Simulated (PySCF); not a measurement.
# How long does PBE0 take for C7H8O4?

C7H8O4 (SMILES COc1cc(OC)oc(=O)c1) has 19 atoms, and is taken here as neutral and with spin multiplicity 1. An NMR calculation at the PBE0/pcSseg-1 level (227 basis functions) took 48 s in PySCF, on 1 thread of an Arm Neoverse V1.

Neighbour distances: C–O 1.20 to 1.43 Å, C–C 1.36 to 1.42 Å, C–H 1.08 to 1.10 Å. NMR calculation, computed with PySCF 2.14.0 (with in-house routines). Settings: pcSseg-1 (227 functions); density fitting; continuum solvent, acetone. PBE0 took 48 s on 1 thread of an Arm Neoverse V1. Result: mean C shielding 71.8 ppm, mean H shielding 27.08 ppm, HOMO–LUMO gap 5.38 eV.

Another geometry was used too. Neighbour distances: C–O 1.20 to 1.42 Å, C–C 1.36 to 1.42 Å, C–H 1.07 to 1.09 Å. NMR calculation, run with PySCF 2.14.0 (with in-house routines). Settings: pcSseg-1 (227 functions); density fitting; continuum solvent, tetrahydrofuran. B3LYP took 54 s on 1 thread of an Arm Neoverse V1. Result: mean C shielding 66.1 ppm, mean H shielding 27.38 ppm, HOMO–LUMO gap 5.12 eV.

Each time is the wall time of a single run on a shared host, where other jobs can slow it. The results hold for the settings shown, and need not be converged.
